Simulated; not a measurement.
# The cost of calculations on CH5AlSi

CH5AlSi has 8 atoms, and is taken here as neutral and with spin multiplicity 1. A run at the CCSD(T)/def2-TZVPP level (185 basis functions) finished in 24 s, on 2 threads of an Arm Neoverse V2. Every run below took under a minute.

Neighbour distances include: Al–Si 2.42 Å, Si–C 1.72 Å, Si–H 1.49 Å, Al–H 1.59 Å. Single points, run with an electronic-structure code. Settings: def2-TZVPP (185 functions). Hardware for each run: 2 threads of an Arm Neoverse V2.

| Method | Energy (hartree) | Correlation energy (hartree) | HOMO–LUMO gap (eV) | Wall time | Notes |
| --- | --- | --- | --- | --- | --- |
| PBE-D4 | −572.65255 | – | – | 1.6 s |  |
| r²SCAN-D4 | −572.91379 | – | – | 3.5 s |  |
| B3LYP-D4 | −573.05619 | – | – | 2.0 s |  |
| PBE0-D4 | −572.70784 | – | 4.10 | 2.4 s |  |
| ωB97M-V | −572.92109 | – | – | 8.0 s |  |
| CCSD(T) | −572.01985 | −0.43136 | – | 24 s | 11 frozen orbitals |

With matching settings and hardware, r²SCAN-D4 took about 2.1 times as long as PBE-D4, ωB97M-V about 4.9 times and CCSD(T) about 15 times.

The CCSD(T) run was launched with `dft run in.yaml --threads 2 --pin off --events-out ev --progress --plain --max-ram 4352MiB`.

Times are wall-clock times, each measured once on a host shared with other jobs, which makes it rough. The program was a development build of December 2026, and later builds may differ in speed. Unless noted, its times include a search for a lower state from other starts. The results hold for the settings shown, and need not be converged.
